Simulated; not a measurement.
What PBE and r²SCAN cost for Re3Pt

The system is a crystal of composition Re3Pt. A relaxation of cell and atoms at the r²SCAN level (4 atoms, 6×6×2 k mesh) finished in 34 s, on 1 thread of an Intel Xeon Platinum 8488C (Sapphire Rapids). Every run below took under five minutes.

Starting cell: 4 atoms, space group P-6m2, edges of 2.788, 2.788 and 9.004 Å, angles of 90°, 90° and 120°, 15.15 Å³ per atom. Relaxations of cell and atoms, computed with an electronic-structure code. Settings: no spin polarisation.

Method  Basis        k mesh   Relaxed volume (Å³/atom)  Gap (eV)  Wall time  Hardware
PBE     PAW, 420 eV  18×18×6  15.02                     none      3.4 min    1 thread, Intel Xeon Platinum 8259CL (Cascade Lake)
r²SCAN  PAW, 500 eV  6×6×2    14.72                     none      34 s       1 thread, Intel Xeon Platinum 8488C (Sapphire Rapids)

No cost ratio is given, since the runs differ in hardware and settings.

The r²SCAN run was launched with:
    dft run input.yaml --threads 1 --pin off --max-ram 2560MiB --backend cpu --events-out ev --progress --plain --runs-dir out

Each time is the wall time of a single run on a shared host, where other jobs can slow it. The times of the program are those of a development build of December 2026. Results belong to these settings; their convergence is not shown here.
